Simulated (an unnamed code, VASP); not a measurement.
# SnGeSe2 at 2 levels of theory: results, times and hardware

The system is a crystal of composition SnGeSe2. A relaxation of cell and atoms at the r²SCAN+rVV10 level (8 atoms, 4×4×4 k mesh) finished in 59 s in the unnamed code, on 4 threads of an Intel Xeon Platinum 8259CL (Cascade Lake).

Starting cell: 8 atoms, space group I-42d, edges of 6.384 Å, angles of 110.1°, 110.1° and 108.1°, 25.03 Å³ per atom. Relaxation of cell and atoms, computed with the unnamed code. Further output: fields on a grid. Settings: plane waves to 500 eV with PAW; a 4×4×4 k mesh; no spin polarisation. r²SCAN+rVV10 took 59 s on 4 threads of an Intel Xeon Platinum 8259CL (Cascade Lake). Result: relaxed volume 25.60 Å³/atom, no gap.

The cell is the same as at the start above. Single point with forces, stress and fields on a grid, run with VASP 6.6.1. Settings: plane waves to 500 eV with PAW (Ge_d, Se, Sn_d); a 6×6×6 k mesh; no spin polarisation; PBEsol. Result: no gap, pressure 0.0 GPa.

The r²SCAN+rVV10 run was launched with `dft run input.yaml --threads 4 --pin off --max-ram 4608MiB --backend cpu --events-out ev --progress --plain --runs-dir out`.

Times are wall-clock times, each measured once on a shared host, where other jobs can slow it. The unnamed code was a development build of December 2026, and later builds may differ in speed. Results belong to these settings; their convergence is not shown here.
